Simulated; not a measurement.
# C2H5ClOZn at 11 levels of theory: results, times and hardware

C2H5ClOZn has 10 atoms, and is taken here as neutral and with spin multiplicity 1. A run at the CCSD(T)/def2-TZVPP level (269 basis functions) finished in 4.3 min, on 4 threads of an Arm Neoverse V2. Every run below took under five minutes.

Neighbour distances include: Zn–Cl 2.30 Å, Zn–C 2.04 Å, C–O 1.30 Å, C–C 1.48 Å. Single points, run with an electronic-structure code. Each run used 4 threads of an Arm Neoverse V2.

| Method | Basis | Energy (hartree) | Correlation energy (hartree) | HOMO–LUMO gap (eV) | Dipole (D) | Wall time | Notes |
| --- | --- | --- | --- | --- | --- | --- | --- |
| LDA | def2-TZVPP (269 functions) | −2388.44362 | – | 2.97 | – | 1.5 s |  |
| BLYP-D4 | def2-TZVPP (269 functions) | −2394.14765 | – | 3.11 | – | 2.3 s |  |
| B97M-V | def2-TZVPP (269 functions) | −2393.60818 | – | 3.77 | – | 12 s |  |
| r²SCAN-D4 | def2-TZVPP (269 functions) | −2393.97630 | – | 3.58 | 5.80 | 6.0 s | also forces |
| CAM-B3LYP-D4 | def2-TZVPP (269 functions) | −2394.16316 | – | 7.83 | – | 5.5 s |  |
| HSE06-D4 | def2-TZVPP (269 functions) | −2393.50944 | – | 4.57 | – | 4.3 s |  |
| PBE0-D4 | def2-TZVPP (269 functions) | −2393.52735 | – | 5.35 | – | 3.9 s |  |
| B2PLYP | def2-TZVPP (269 functions) | −2393.56394 | – | – | – | 7.0 s | 17 frozen orbitals |
| MP2 | def2-QZVPP (491 functions) | −2392.29807 | −1.36882 | – | – | 22 s | 17 frozen orbitals |
| RPA@PBE | def2-TZVPP (269 functions) | −2392.66904 | −1.89905 | – | – | 5.5 s | 17 frozen orbitals |
| CCSD(T) | def2-TZVPP (269 functions) | −2392.18229 | −1.31489 | – | – | 4.3 min | 17 frozen orbitals |

On like hardware and at like settings, B2PLYP/def2-TZVPP took about 4.6 times as long as LDA/def2-TZVPP, RPA@PBE/def2-TZVPP about 3.6 times and CCSD(T)/def2-TZVPP about 170 times. No ratio to LDA/def2-TZVPP is drawn for r²SCAN-D4/def2-TZVPP or MP2/def2-QZVPP, since the runs differ in settings.

The CCSD(T)/def2-TZVPP run was launched with `dft run in.yaml --threads 4 --pin off --events-out ev --progress --plain --max-ram 10444MiB`.

Each time is the wall time of a single run on a shared host, where other jobs can slow it. The times of the program are those of a development build of December 2026. Unless noted, its times include a search for a lower state from other starts. Results belong to these settings; their convergence is not shown here.
